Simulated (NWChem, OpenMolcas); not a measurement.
# What PBE and CCSD(T) cost for CH3AlF2O

CH3AlF2O (SMILES C[O][Al]([F])[F]) has 8 atoms, and is taken here as neutral and with spin multiplicity 3, which need not be its ground state. A run at the CCSD(T)/6-31G* level (80 basis functions) took 51 s in OpenMolcas, on 1 thread of an Intel Xeon 6975P-C (Granite Rapids).

Neighbour distances: Al–F 1.63 to 1.64 Å, Al–O 1.66 Å, C–O 1.40 Å, C–H 1.09 to 1.10 Å. Single points, run with OpenMolcas 26.06. Settings: 6-31G* (80 functions). Each run used 1 thread of an Intel Xeon 6975P-C (Granite Rapids).

| Method | Energy (hartree) | Dipole (D) | Wall time | Notes |
| --- | --- | --- | --- | --- |
| PBE | −556.71973 | 4.15 | 2.1 min | unrestricted |
| SVWN5 | −553.95123 | 2.69 | 38 s | unrestricted |
| TPSS | −557.22474 | 6.34 | 98 s | unrestricted |
| r²SCAN | −557.00681 | 6.79 | 76 s | unrestricted |
| HF | −555.22105 | 7.60 | 12 s | unrestricted |
| B3LYP | −557.19728 | 7.21 | 41 s | unrestricted |
| BHLYP | −557.04603 | 7.54 | 41 s | unrestricted |
| PBE0 | −556.74087 | 7.33 | 37 s | unrestricted |
| CCSD(T) | −555.93469 | – | 51 s | 9 frozen orbitals; restricted open-shell |

On like hardware and at like settings, r²SCAN took about 0.61 times as long as PBE, and PBE0 about 0.30 times. A ratio under one can come from fewer iterations or a quieter host. No ratio to PBE is drawn for CCSD(T), since the runs differ in settings.

The geometry is the same as above. Single points, run with NWChem 7.3.0. Settings: 6-31G* (80 functions); unrestricted.

| Method | Energy (hartree) | Correlation energy (hartree) | Dipole (D) | Hardware | Notes |
| --- | --- | --- | --- | --- | --- |
| PBE | −556.71644 | – | 5.30 | 1 thread, AMD EPYC 9R45 (Zen 5) |  |
| HF | −555.22105 | – | 7.60 | 1 thread, Intel Xeon Platinum 8375C (Ice Lake) |  |
| PBE0 | −556.73201 | – | 6.94 | 1 thread, AMD EPYC 9R45 (Zen 5) |  |
| MP2 | −555.88735 | −0.66630 | – | 1 thread, Intel Xeon Platinum 8375C (Ice Lake) | 9 frozen orbitals |

The CCSD(T) run was launched with `pymolcas run.input > run.log`.

Each time is the wall time of a single run on a host shared with other jobs, which makes it rough. The results hold for the settings shown, and need not be converged.
